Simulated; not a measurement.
# What PBE and RPA@PBE cost for C4H16N4Nb

C4H16N4Nb has 25 atoms, and is taken here as neutral and with spin multiplicity 2. A run at the RPA@PBE/def2-SVP level (223 basis functions) needed 19 s, on 4 threads of an Arm Neoverse V2, building on an earlier run. Every run below took under a minute.

Neighbour distances: Nb–N 2.00 Å, C–N 1.45 Å, N–H 1.02 Å, C–H 1.10 to 1.11 Å. Single points, run with an electronic-structure code. Settings: unrestricted; no search from other starts; core potential; started from an earlier run. Each run used 4 threads of an Arm Neoverse V2.

| Method | Basis | Energy (hartree) | Correlation energy (hartree) | Wall time | Notes |
| --- | --- | --- | --- | --- | --- |
| PBE-D4 | def2-SVP (223 functions) | −437.38790 | – | 7.0 s |  |
| r²SCAN-D4 | def2-TZVP (384 functions) | −438.08681 | – | 25 s | also forces |
| HF | def2-TZVP (384 functions) | −435.16950 | – | 34 s |  |
| PBE0-D4 | def2-SVP (223 functions) | −437.39178 | – | 14 s |  |
| MP2 | def2-SVP (223 functions) | −436.30745 | −1.56974 | 11 s | 8 frozen orbitals |
| RPA@PBE | def2-SVP (223 functions) | −437.14877 | −2.51964 | 19 s | 8 frozen orbitals |

No ratio to PBE-D4/def2-SVP is drawn for the higher levels, because of different settings or a start from an earlier run.

The RPA@PBE/def2-SVP run was launched with `dft run in.yaml --threads 4 --pin off --events-out ev --progress --plain --max-ram 6963MiB`.

Each time is the wall time of a single run on a host shared with other jobs, which makes it rough. The times of the program are those of a development build of December 2026. The results hold for the settings shown, and need not be converged.
